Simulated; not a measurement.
# BSiN2H5: results and run times by method

BSiN2H5 (SMILES BN[SiH]=N) has 9 atoms, and is taken here as neutral and with spin multiplicity 1. A run at the r²SCAN-D4/def2-SVP level (85 basis functions) took 1.0 s, on 2 threads of an AMD EPYC 7B13 (Zen 3). Every run below took under ten seconds.

Neighbour distances include: Si–N 1.61 to 1.74 Å, B–N 1.40 Å, Si–H 1.45 Å, N–H 1.01 Å. Single points, run with an electronic-structure code. Each run used 2 threads of an AMD EPYC 7B13 (Zen 3).

| Method | Basis | Energy (hartree) | Wall time | Notes |
| --- | --- | --- | --- | --- |
| r²SCAN-D4 | def2-SVP (85 functions) | −426.56708 | 1.0 s | no search from other starts |
| HF | STO-3G (29 functions) | −420.33585 | 0.12 s |  |

No ratio is drawn from the two times, since the runs differ in settings.

The r²SCAN-D4/def2-SVP run was launched with `dft run input.yaml --threads 2 --pin off --max-ram 4350MiB --events-out events.jsonl --progress --plain --runs-dir runs`.

Each time is the wall time of a single run on a host shared with other jobs, which makes it rough. The program was a development build of December 2026, and later builds may differ in speed. Unless noted, its times include a search for a lower state from other starts. Results belong to these settings; their convergence is not shown here.
